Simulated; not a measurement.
# The cost of calculations on BSiNH4F3

BSiNH4F3 (SMILES FB[NH2+][SiH](F)F) has 10 atoms, and is taken here with a charge of +1 and with spin multiplicity 3, which need not be its ground state. A run at the PBE0/def2-SVPD level (165 basis functions) took 6.6 s, on 2 threads of an Intel Xeon Platinum 8375C (Ice Lake).

Neighbour distances include: Si–F 1.59 to 1.60 Å, Si–N 1.89 Å, B–F 1.29 Å, B–N 1.54 Å. Single point, computed with an electronic-structure code. Settings: def2-SVPD (165 functions); unrestricted. PBE0 took 6.6 s on 2 threads of an Intel Xeon Platinum 8375C (Ice Lake). Result: energy −669.85663 hartree.

Another geometry was used too. Neighbour distances include: Si–F 1.57 Å, Si–N 1.89 Å, B–F 1.28 Å, B–N 1.52 Å. Single point, run with an electronic-structure code. Settings: def2-SVP (108 functions); unrestricted; no search from other starts. r²SCAN-D4 took 3.9 s on 2 threads of an Intel Xeon Platinum 8375C (Ice Lake). Result: energy −670.14241 hartree.

The PBE0/def2-SVPD run was launched with `dft run input.yaml --threads 2 --pin off --max-ram 4350MiB --events-out events.jsonl --progress --plain --runs-dir runs`.

Times are wall-clock times, each measured once on a host shared with other jobs, which makes it rough. The program was a development build of December 2026, and later builds may differ in speed. Unless noted, its times include a search for a lower state from other starts. The results hold for the settings shown, and need not be converged.
